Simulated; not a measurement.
# The cost of calculations on C3H5FGe

C3H5FGe has 10 atoms, and is taken here as neutral and with spin multiplicity 1. A run at the CCSD(T)/def2-TZVPP level (242 basis functions) needed 3.1 min, on 4 threads of an Arm Neoverse V1. Every run below took under five minutes.

Neighbour distances include: Ge–C 1.94 to 2.35 Å, C–F 1.34 Å, C–C 1.34 to 1.50 Å, Ge–H 1.54 Å. Single points, run with an electronic-structure code. Hardware for each run: 4 threads of an Arm Neoverse V1.

| Method | Basis | Energy (hartree) | Correlation energy (hartree) | HOMO–LUMO gap (eV) | Dipole (D) | Wall time | Notes |
| --- | --- | --- | --- | --- | --- | --- | --- |
| BLYP-D4 | def2-TZVPP (242 functions) | −2294.21571 | – | 5.47 | – | 2.0 s |  |
| revPBE-D4 | def2-TZVPP (242 functions) | −2294.00725 | – | 5.53 | – | 2.0 s |  |
| B97M-V | def2-TZVPP (242 functions) | −2293.79348 | – | 6.07 | – | 10 s |  |
| r²SCAN-D4 | def2-TZVPP (242 functions) | −2294.09147 | – | 5.96 | 1.22 | 5.5 s | also forces |
| HSE06-D4 | def2-TZVPP (242 functions) | −2293.70723 | – | 6.93 | – | 3.4 s |  |
| PBE0-D4 | def2-TZVPP (242 functions) | −2293.71798 | – | 7.72 | – | 3.2 s |  |
| ωB97X-V | def2-TZVPP (242 functions) | −2293.95367 | – | 12.19 | – | 8.0 s |  |
| PBE-QIDH | def2-TZVPP (242 functions) | −2293.35299 | – | – | – | 6.0 s | 13 frozen orbitals |
| MP2 | ANO-RCC-VTZP (233 functions) | −2314.47946 | −1.25197 | – | – | 21 s | 13 frozen orbitals; also forces |
| RPA@PBE | def2-TZVPP (242 functions) | −2292.83718 | −1.55667 | – | – | 5.5 s | 13 frozen orbitals |
| CCSD(T) | def2-TZVPP (242 functions) | −2292.40537 | −1.05262 | – | – | 3.1 min | 13 frozen orbitals |

With matching settings and hardware, PBE-QIDH/def2-TZVPP took about 2.9 times as long as BLYP-D4/def2-TZVPP, RPA@PBE/def2-TZVPP about 2.7 times and CCSD(T)/def2-TZVPP about 92 times. No ratio to BLYP-D4/def2-TZVPP is drawn for r²SCAN-D4/def2-TZVPP or MP2/ANO-RCC-VTZP, since the runs differ in settings.

Neighbour distances at the start include: Ge–C 1.95 to 2.37 Å, C–F 1.34 Å, C–C 1.36 to 1.51 Å, Ge–H 1.55 Å. Geometry optimisations, run with an electronic-structure code.

| Method | Basis | Energy (hartree) | Dipole (D) | Wall time | Hardware |
| --- | --- | --- | --- | --- | --- |
| r²SCAN-D4 | def2-SVP (113 functions) | −2293.57736 | 1.19 | 29 s | 1 thread, Intel Xeon Platinum 8488C (Sapphire Rapids) |
| PBE0-D4 | def2-TZVP (202 functions) | −2293.71653 | 1.31 | 22 s | 4 threads, Arm Neoverse V1 |

No cost ratio is given, since the runs differ in hardware and settings.

The CCSD(T)/def2-TZVPP run was launched with `dft run in.yaml --threads 4 --pin off --events-out ev --progress --plain --max-ram 10444MiB`.

Each time is the wall time of a single run on a shared host, where other jobs can slow it. The times of the program are those of a development build of December 2026. Unless noted, its times include a search for a lower state from other starts. The results hold for the settings shown, and need not be converged.
